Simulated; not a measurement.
# What PBE and r²SCAN cost for ScBO3

The system is a crystal of composition ScBO3. A run at the r²SCAN level (10 atoms, 7×7×7 k mesh) finished in 1.9 min, on 1 thread of an Arm Neoverse V2, building on an earlier run.

Starting cell: 10 atoms, space group R-3c, edges of 5.800 Å, angles of 48.6°, 10.07 Å³ per atom. Relaxation of cell and atoms, run with an electronic-structure code. Settings: plane waves to 420 eV with PAW; a 6×6×6 k mesh; no spin polarisation. PBE took 39 s on 1 thread of an Arm Neoverse V1. Result: relaxed volume 10.24 Å³/atom, gap 4.17 eV.

Another cell: 10 atoms, space group R-3c, edges of 5.713 Å, angles of 48.5°, 9.59 Å³ per atom. Single point with forces, stress, bands on a path, DOS, Bader charges, populations and fields on a grid, run with an electronic-structure code. Settings: plane waves to 500 eV with PAW; a 7×7×7 k mesh; no spin polarisation; started from an earlier run. r²SCAN took 1.9 min on 1 thread of an Arm Neoverse V2. Result: gap 5.01 eV, pressure 9.9 GPa, largest force 0.505 eV/Å.

The forces show that the atoms are well away from equilibrium.

The r²SCAN run was launched with `dft run input.yaml --threads 1 --pin off --max-ram 2560MiB --backend cpu --events-out ev --progress --plain --runs-dir out`.

Times are wall-clock times, each measured once on a host shared with other jobs, which makes it rough. The times of the program are those of a development build of December 2026. Gaps are read on the k mesh, which can miss the band edges. The results hold for the settings shown, and need not be converged.
